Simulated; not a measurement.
# What BLYP and CCSD(T) cost for C2H3ClIInO

C2H3ClIInO (SMILES C=[C](I)[In]([OH])[Cl]) has 9 atoms, and is taken here as neutral and with spin multiplicity 1. A run at the CCSD(T)/def2-TZVPP level (277 basis functions) needed 14 s, on one NVIDIA H100 GPU and 2 threads of an AMD EPYC 7R13 (Zen 3). Every run below took under a minute.

Neighbour distances include: In–Cl 2.32 Å, C–I 2.10 Å, In–O 1.97 Å, In–C 2.12 Å. Single points, computed with an electronic-structure code. Settings: core potential. Each one ran with one NVIDIA H100 GPU and 2 threads of an AMD EPYC 7R13 (Zen 3).

| Method | Basis | Energy (hartree) | Correlation energy (hartree) | HOMO–LUMO gap (eV) | Dipole (D) | Wall time | Notes |
| --- | --- | --- | --- | --- | --- | --- | --- |
| BLYP-D4 | def2-TZVPP (277 functions) | −1101.28211 | – | 3.53 | – | 2.6 s |  |
| revPBE-D4 | def2-TZVPP (277 functions) | −1101.39049 | – | 3.71 | – | 1.7 s |  |
| B97M-V | def2-TZVPP (277 functions) | −1101.25300 | – | 4.00 | – | 2.7 s |  |
| r²SCAN-D4 | def2-TZVPP (277 functions) | −1101.48361 | – | 4.07 | 2.95 | 3.7 s | also forces |
| HSE06-D4 | def2-TZVPP (277 functions) | −1101.08142 | – | 4.83 | – | 3.1 s |  |
| PBE0-D4 | def2-TZVPP (277 functions) | −1101.09978 | – | 5.59 | – | 2.2 s |  |
| r²SCANh-D4 | def2-TZVPP (277 functions) | −1101.44810 | – | 4.78 | – | 2.7 s |  |
| B2PLYP | def2-TZVPP (277 functions) | −1100.78067 | – | – | – | 3.7 s | 16 frozen orbitals |
| MP2 | def2-QZVPP (495 functions) | −1099.80595 | −1.95016 | – | – | 7.0 s | 16 frozen orbitals |
| RPA@PBE | def2-TZVPP (277 functions) | −1099.94194 | −2.19082 | – | – | 4.9 s | 16 frozen orbitals |
| CCSD(T) | def2-TZVPP (277 functions) | −1099.40687 | −1.57368 | – | – | 14 s | 16 frozen orbitals |

No ratio to BLYP-D4/def2-TZVPP is drawn for the higher levels, because of different settings or a GPU on a shared host.

The CCSD(T)/def2-TZVPP run was launched with `dft run in.yaml --threads 2 --pin off --events-out ev --progress --plain --max-ram 31744MiB --backend cuda --devices 0, --max-vram 18GiB`.

Times are wall-clock times, each measured once on a shared host, where other jobs can slow it. Other jobs may have used the GPU too. The times of the program are those of a development build of December 2026. Unless noted, its times include a search for a lower state from other starts. Results belong to these settings; their convergence is not shown here.
